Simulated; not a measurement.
# Timings for MgAlSiH5O: HF and r²SCAN

MgAlSiH5O has 9 atoms, and is taken here as neutral and with spin multiplicity 1. A run at the r²SCAN-D4/def2-SVP level (93 basis functions) took 1.8 s, on 2 threads of an Arm Neoverse V2. Every run below took under ten seconds.

Neighbour distances include: Mg–Al 2.48 Å, Si–O 1.62 Å, Al–O 1.71 Å, Si–H 1.46 to 1.48 Å. Single points, computed with an electronic-structure code. Each one ran with 2 threads of an Arm Neoverse V2.

| Method | Basis | Energy (hartree) | Wall time | Notes |
| --- | --- | --- | --- | --- |
| r²SCAN-D4 | def2-SVP (93 functions) | −809.84711 | 1.8 s | no search from other starts |
| HF | STO-3G (37 functions) | −798.44085 | 0.12 s |  |

No cost ratio is given, since the runs differ in settings.

The r²SCAN-D4/def2-SVP run was launched with `dft run input.yaml --threads 2 --pin off --max-ram 4350MiB --events-out events.jsonl --progress --plain --runs-dir runs`.

Times are wall-clock times, each measured once on a host shared with other jobs, which makes it rough. The times of the program are those of a development build of December 2026. Unless noted, its times include a search for a lower state from other starts. Results belong to these settings; their convergence is not shown here.
